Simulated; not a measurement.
CHP at 15 levels of theory: results, times and hardware

CHP has 3 atoms, and is taken here as neutral and with spin multiplicity 1. A run at the CCSD(T)/def2-QZVPP level (157 basis functions) took 19 s, on 1 thread of an Arm Neoverse N1.

Neighbour distances: C–P 1.60 Å, P–H 1.42 Å. The geometry need not be a minimum. Single points, run with an electronic-structure code.

Method               Basis                       Energy (hartree)  Correlation energy (hartree)  Wall time  Hardware                                            Notes
PBE                  cc-pVDZ (37 functions)      −379.67027        –                             0.61 s     1 thread, AMD EPYC 7R13 (Zen 3)                     unrestricted
r²SCAN               cc-pVDZ (37 functions)      −379.82291        –                             1.5 s      1 thread, AMD EPYC 7R13 (Zen 3)                     unrestricted
HF                   cc-pVDZ (37 functions)      −378.99023        –                             0.67 s     1 thread, AMD EPYC 7R13 (Zen 3)                     unrestricted
B3LYP                cc-pVDZ (37 functions)      −379.88896        –                             0.79 s     1 thread, AMD EPYC 7R13 (Zen 3)                     unrestricted
PBE0                 cc-pVDZ (37 functions)      −379.68788        –                             1.0 s      1 thread, AMD EPYC 7R13 (Zen 3)                     unrestricted
ωB97M-V              cc-pVDZ (37 functions)      −379.82937        –                             2.5 s      1 thread, AMD EPYC 7R13 (Zen 3)                     unrestricted
B2PLYP               cc-pVDZ (37 functions)      −379.70489        –                             1.6 s      1 thread, AMD EPYC 7R13 (Zen 3)                     6 frozen orbitals; unrestricted
MP2                  def2-SVPD (52 functions)    −379.11413        −0.27632                      0.24 s     1 thread, Arm Neoverse V2                           6 frozen orbitals; unrestricted; no search from other starts
RPA@PBE              cc-pVDZ (37 functions)      −379.39481        −0.43683                      0.67 s     1 thread, AMD EPYC 7R13 (Zen 3)                     6 frozen orbitals; unrestricted
FIC-NEVPT4(SD)(4,3)  6-31G (24 functions)        −379.09641        –                             0.73 s     1 thread, Arm Neoverse V2                           frozen core
CCSD(T)              cc-pVDZ (37 functions)      −379.28400        −0.30144                      0.46 s     1 thread, AMD EPYC 7R13 (Zen 3)                     6 frozen orbitals
CCSD(T)              def2-QZVPP (157 functions)  −379.38370        −0.37319                      19 s       1 thread, Arm Neoverse N1                           6 frozen orbitals
CCSDT                6-31G (24 functions)        −379.11091        −0.20180                      1.9 s      1 thread, Arm Neoverse V2                           no frozen orbitals
CCSDT(Q)             cc-pVDZ (37 functions)      −379.28670        −0.30414                      2.1 s      1 thread, AMD EPYC 7R13 (Zen 3)                     6 frozen orbitals
CCSDTQ               cc-pVDZ (37 functions)      −379.28622        −0.30366                      10 s       1 × NVIDIA H100 + 2 threads, AMD EPYC 7R13 (Zen 3)  6 frozen orbitals
full CI              6-31G (24 functions)        −379.10788        –                             2.0 min    1 thread, Arm Neoverse V1                           6 frozen orbitals

No ratio to PBE/cc-pVDZ is drawn for the higher levels, because of different hardware or settings or searches for a lower state. ⟨S²⟩ of the unrestricted determinant reaches 0.71, against 0.00 for a pure spin state. CCSDTQ/cc-pVDZ lies 2.22 millihartree below CCSD(T)/cc-pVDZ.

The CCSD(T)/def2-QZVPP run was launched with:
    dft run in.yaml --threads 1 --pin off --events-out ev --progress --plain --max-ram 2393MiB

Each time is the wall time of a single run on a host shared with other jobs, which makes it rough. Other jobs may have used the GPU too. The times of the program are those of a development build of December 2026. Unless noted, its times include a search for a lower state from other starts. Results belong to these settings; their convergence is not shown here.
